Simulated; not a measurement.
# LiBSiNH3 at 2 levels of theory: results, times and hardware

LiBSiNH3 has 7 atoms, and is taken here as neutral and with spin multiplicity 1. A run at the r²SCAN-D4/def2-SVP level (70 basis functions) took 1.2 s, on 2 threads of an Arm Neoverse V2.

Neighbour distances include: Si–N 1.66 Å, Li–Si 2.48 Å, B–N 1.35 Å, Li–B 2.64 Å. Single points, run with an electronic-structure code. Each one ran with 2 threads of an Arm Neoverse V2.

| Method | Basis | Energy (hartree) | Wall time | Notes |
| --- | --- | --- | --- | --- |
| r²SCAN-D4 | def2-SVP (70 functions) | −378.16174 | 1.2 s | no search from other starts |
| HF | STO-3G (27 functions) | −372.75793 | 0.08 s |  |

No cost ratio is given, since the runs differ in settings.

The r²SCAN-D4/def2-SVP run was launched with `dft run input.yaml --threads 2 --pin off --max-ram 4350MiB --events-out events.jsonl --progress --plain --runs-dir runs`.

Each time is the wall time of a single run on a host shared with other jobs, which makes it rough. The program was a development build of December 2026, and later builds may differ in speed. Unless noted, its times include a search for a lower state from other starts. The results hold for the settings shown, and need not be converged.
